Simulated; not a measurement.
# C2H3FSi: results and run times by method

C2H3FSi has 7 atoms, and is taken here as neutral and with spin multiplicity 1. A run at the CCSD(T)/def2-TZVPP level (177 basis functions) took 29 s, on 2 threads of an AMD EPYC 7R13 (Zen 3). Every run below took under a minute.

Neighbour distances: Si–C 1.71 Å, C–F 1.39 Å, C–C 1.49 Å, C–H 1.09 to 1.10 Å. Single points, computed with an electronic-structure code. Settings: def2-TZVPP (177 functions). Each run used 2 threads of an AMD EPYC 7R13 (Zen 3).
- PBE-D4: 1.3 s; energy −466.99807 hartree
- r²SCAN-D4: 2.6 s; energy −467.21908 hartree
- B3LYP-D4: 1.8 s; energy −467.37180 hartree
- PBE0-D4: 2.0 s; energy −467.02745 hartree, HOMO–LUMO gap 3.88 eV
- ωB97M-V: 5.5 s; energy −467.26216 hartree
- CCSD(T) (8 frozen orbitals): 29 s; energy −466.57002 hartree, correlation energy −0.73140 hartree

With matching settings and hardware, r²SCAN-D4 took about 2.0 times as long as PBE-D4, ωB97M-V about 4.2 times and CCSD(T) about 22 times.

The CCSD(T) run was launched with `dft run in.yaml --threads 2 --pin off --events-out ev --progress --plain --max-ram 4352MiB`.

Times are wall-clock times, each measured once on a shared host, where other jobs can slow it. The program was a development build of December 2026, and later builds may differ in speed. Unless noted, its times include a search for a lower state from other starts. Results belong to these settings; their convergence is not shown here.
